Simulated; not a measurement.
# The cost of calculations on Cu14Sn

The system is a supercell of composition Cu14Sn. A run at the r²SCAN level (15 atoms, 4×4×4 k mesh) took 7.3 s, on one NVIDIA H100 GPU and 2 threads of an AMD EPYC 7R13 (Zen 3). Every run below took under ten seconds.

Cell: 15 atoms, edges of 6.288 Å, angles of 109.5°, 12.76 Å³ per atom. Single points with forces, computed with an electronic-structure code. Settings: a 4×4×4 k mesh; no spin polarisation. Each one ran with one NVIDIA H100 GPU and 2 threads of an AMD EPYC 7R13 (Zen 3).

| Method | Basis | Gap (eV) | Largest force (eV/Å) | Wall time |
| --- | --- | --- | --- | --- |
| LDA | PAW (an earlier set), 420 eV | none | 0.130 | 4.0 s |
| PBEsol | PAW (an earlier set), 420 eV | none | 0.071 | 3.6 s |
| r²SCAN | PAW (an earlier set), 500 eV | none | 0.074 | 7.3 s |

No ratio to LDA is drawn for r²SCAN, since the runs differ in settings.

Each time is the wall time of a single run on a shared host, where other jobs can slow it. Other jobs may have used the GPU too. The program was a development build of December 2026, and later builds may differ in speed. The results hold for the settings shown, and need not be converged.
